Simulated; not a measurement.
How long does HSE06 take for C17SbH24?

The system is a wire of composition C17SbH24. A run at the HSE06 level (42 atoms, 1×1×1 k mesh) finished in 47 s, on one NVIDIA H100 GPU and 2 threads of an AMD EPYC 7R13 (Zen 3).

Cell: 42 atoms, edges of 16.200, 16.200 and 7.539 Å, angles of 90°. Single point with forces, populations and analysis of states, run with an electronic-structure code. Settings: plane waves to 420 eV with PAW; a 1×1×1 k mesh; spin-polarised. HSE06 took 47 s on one NVIDIA H100 GPU and 2 threads of an AMD EPYC 7R13 (Zen 3). Result: largest force 0.424 eV/Å.

At one k point in this cell, the results of HSE06 may be off.

Starting cell: 42 atoms, edges of 16.200, 16.200 and 7.539 Å, angles of 90°. Its atoms' positions may differ from those above. Relaxation of the atoms, computed with an electronic-structure code. Further output: populations. Settings: plane waves to 420 eV with PAW; a 1×1×2 k mesh; spin-polarised. PBEsol took 65 s on one NVIDIA H100 GPU and 2 threads of an AMD EPYC 7R13 (Zen 3). Result: gap 1.04 eV, net moment 1.00 μB.

The HSE06 run was launched with:
    dft run in.yaml --threads 2 --pin off --max-ram 20900MiB --runs-dir r --events-out ev --progress --plain --backend cuda --devices 0, --max-vram 18GiB

Times are wall-clock times, each measured once on a host shared with other jobs, which makes it rough. Other jobs may have used the GPU too. The program was a development build of December 2026, and later builds may differ in speed. With spin, its times can include a search for a lower state. Gaps lie between the cell's highest filled and lowest empty level on the k mesh. The 1×1×1 mesh is coarse, and a denser one would cost more. Some runs may not have reached the lowest state. The results hold for the settings shown, and need not be converged.
